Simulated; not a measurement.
The cost of calculations on LiB8

LiB8 has 9 atoms, and is taken here with a charge of +1 and with spin multiplicity 1. A run at the MP2/def2-TZVP level (262 basis functions) finished in 19 s, on 4 threads of an Arm Neoverse N1, building on an earlier run. Every run below took under a minute.

Neighbour distances: B–B 1.53 to 1.81 Å, Li–B 2.38 to 2.52 Å. Single points, run with an electronic-structure code. Settings: def2-TZVP (262 functions); no search from other starts; started from an earlier run. Each one ran with 4 threads of an Arm Neoverse N1.

Method     Energy (hartree)  Correlation energy (hartree)  HOMO–LUMO gap (eV)  Wall time  Notes
PBE-D4     −205.56266        –                             0.96                6.5 s      also forces
revPBE-D4  −205.87335        –                             0.96                4.9 s
r²SCAN-D4  −205.75168        –                             1.07                10 s
LC-ωPBE    −205.59253        –                             6.12                7.5 s
PBE0-D4    −205.57847        –                             2.25                11 s
PBE-QIDH   −205.51912        –                             –                   14 s       8 frozen orbitals
MP2        −205.21894        −0.81392                      –                   19 s       8 frozen orbitals

No ratio to PBE-D4 is drawn for the higher levels, since the runs differ in settings.

The MP2 run was launched with:
    dft run in.yaml --threads 4 --pin off --events-out ev --progress --plain --max-ram 4787MiB

Each time is the wall time of a single run on a host shared with other jobs, which makes it rough. The program was a development build of December 2026, and later builds may differ in speed. Results belong to these settings; their convergence is not shown here.
